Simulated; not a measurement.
# How long does PBE0 take for Ca4Te4?

Ca4Te4 has 8 atoms, and is taken here with a charge of −1 and with spin multiplicity 2. A run at the PBE0-D4/def2-SVP level (200 basis functions) finished in 35 s, on 4 threads of an Arm Neoverse V1.

Neighbour distances: Ca–Te 3.01 Å, Ca–Ca 3.78 Å. Single points, run with an electronic-structure code. Settings: def2-SVP (200 functions); unrestricted; no search from other starts; core potential. Hardware for each run: 4 threads of an Arm Neoverse V1.

| Method | Energy (hartree) | Wall time | Notes |
| --- | --- | --- | --- |
| PBE-D4 | −3781.78578 | 23 s | started from an earlier run |
| PBE0-D4 | −3782.05287 | 35 s |  |

No cost ratio is given, since the runs differ in settings. The highest filled level lies above zero in at least one run, where the extra charge is then held only by the finite basis.

The PBE0-D4 run was launched with `dft run in.yaml --threads 4 --pin off --events-out ev --progress --plain --max-ram 4787MiB`.

Times are wall-clock times, each measured once on a shared host, where other jobs can slow it. The program was a development build of December 2026, and later builds may differ in speed. Results belong to these settings; their convergence is not shown here.
